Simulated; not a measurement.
# How long does HSE06 take for Ga64BO96?

The system is a supercell of composition Ga64BO96 with a charge of +1 per cell. A run at the HSE06 level (161 atoms, 1×1×1 k mesh) needed 49 s, on one NVIDIA H100 GPU and 4 threads of an AMD EPYC 7R13 (Zen 3).

Cell: 161 atoms, edges of 12.456, 12.333 and 11.754 Å, angles of 90°, 103.7° and 90°, 10.90 Å³ per atom. Single points with forces, run with an electronic-structure code. Settings: no spin polarisation. Each run used one NVIDIA H100 GPU and 4 threads of an AMD EPYC 7R13 (Zen 3).

| Method | Basis | k mesh | Gap (eV) | Largest force (eV/Å) | Wall time |
| --- | --- | --- | --- | --- | --- |
| PBE | PAW (an earlier set), 420 eV | 1×1×1 shifted | 0.84 | 0.061 | 14 s |
| r²SCAN | PAW (an earlier set), 500 eV | 1×1×1 | 2.09 | 0.353 | 8.1 s |
| HSE06 | PAW (an earlier set), 420 eV | 1×1×1 | 2.22 | 0.560 | 49 s |

No ratio to PBE is drawn for r²SCAN or HSE06, since the runs differ in settings. At one k point in this cell, the results of HSE06 may be off.

Each time is the wall time of a single run on a shared host, where other jobs can slow it. Other jobs may have used the GPU too. The program was a development build of December 2026, and later builds may differ in speed. Gaps lie between the cell's highest filled and lowest empty level on the k mesh. The results hold for the settings shown, and need not be converged.
